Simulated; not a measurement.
# How long does r²SCAN take for C2H2BNa?

C2H2BNa (SMILES [B]1[CH][CH]1.[Na]) has 6 atoms, and is taken here as neutral and with spin multiplicity 3, which need not be its ground state. A run at the r²SCAN-D4/def2-SVP level (67 basis functions) finished in 4.5 s, on 1 thread of an Arm Neoverse V2.

Neighbour distances: C–C 1.41 Å, B–C 1.48 Å, C–H 1.07 to 1.08 Å. No bond of normal length joins C2H2B and Na, which come within 3.07 Å. Single points, run with an electronic-structure code. Settings: unrestricted. Each run used 1 thread of an Arm Neoverse V2.
- r²SCAN-D4 (def2-SVP, 67 functions; no search from other starts): 4.5 s; energy −264.16424 hartree
- HF (STO-3G, 26 functions): 0.18 s; energy −259.88127 hartree

No cost ratio is given, since the runs differ in settings.

The r²SCAN-D4/def2-SVP run was launched with `dft run input.yaml --threads 1 --pin off --max-ram 2610MiB --events-out events.jsonl --progress --plain --runs-dir runs`.

Times are wall-clock times, each measured once on a shared host, where other jobs can slow it. The times of the program are those of a development build of December 2026. Unless noted, its times include a search for a lower state from other starts. Results belong to these settings; their convergence is not shown here.
